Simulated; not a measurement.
# How long does r²SCAN take for C2H4Si?

C2H4Si (SMILES C1C[Si]1) has 7 atoms, and is taken here as neutral and with spin multiplicity 3, which need not be its ground state. A run at the r²SCAN-D4/def2-SVP level (66 basis functions) finished in 2.9 s, on 1 thread of an Arm Neoverse V1. Every run below took under ten seconds.

Neighbour distances: Si–C 2.18 to 2.20 Å, C–C 1.42 Å, C–H 1.08 Å. Single points, run with an electronic-structure code. Settings: unrestricted. Each one ran with 1 thread of an Arm Neoverse V1.

| Method | Basis | Energy (hartree) | Wall time | Notes |
| --- | --- | --- | --- | --- |
| r²SCAN-D4 | def2-SVP (66 functions) | −367.75797 | 2.9 s | no search from other starts |
| HF | STO-3G (23 functions) | −362.56866 | 0.18 s |  |

No ratio is drawn from the two times, since the runs differ in settings.

The r²SCAN-D4/def2-SVP run was launched with `dft run input.yaml --threads 1 --pin off --max-ram 2610MiB --events-out events.jsonl --progress --plain --runs-dir runs`.

Times are wall-clock times, each measured once on a shared host, where other jobs can slow it. The program was a development build of December 2026, and later builds may differ in speed. Unless noted, its times include a search for a lower state from other starts. The results hold for the settings shown, and need not be converged.
